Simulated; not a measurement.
# Timings for Si127SbH: PBE, HSE06 and more

The system is a supercell of composition Si127SbH with a charge of +1 per cell. A run at the HSE06 level (129 atoms, 1×1×1 shifted k mesh) finished in 2.0 min, on one NVIDIA H100 GPU and 4 threads of an AMD EPYC 7R13 (Zen 3), building on an earlier run.

Cell: 129 atoms, edges of 15.471 Å, angles of 60°, 20.30 Å³ per atom. Single points with forces, computed with an electronic-structure code. Settings: spin-polarised; total moment held. Each one ran with one NVIDIA H100 GPU and 4 threads of an AMD EPYC 7R13 (Zen 3).

| Method | Basis | k mesh | Gap (eV) | Largest force (eV/Å) | Net moment (μB) | Wall time | Notes |
| --- | --- | --- | --- | --- | --- | --- | --- |
| PBE | PAW (an earlier set), 420 eV | 2×2×2 shifted | none | 0.109 | 1.00 | 47 s | started from an earlier run; also populations, field gradients and analysis of states |
| r²SCAN | PAW (an earlier set), 500 eV | 2×2×2 shifted | none | 0.308 | 1.00 | 20 s |  |
| HSE06 | PAW (an earlier set), 420 eV | 1×1×1 shifted | – | 0.266 | – | 2.0 min | started from an earlier run; also populations, field gradients and analysis of states |

No ratio to PBE is drawn for r²SCAN or HSE06, since the runs differ in settings. At one k point in this cell, the results of HSE06 may be off.

Times are wall-clock times, each measured once on a shared host, where other jobs can slow it. Other jobs may have used the GPU too. The times of the program are those of a development build of December 2026. With spin, its times can include a search for a lower state. The results hold for the settings shown, and need not be converged.
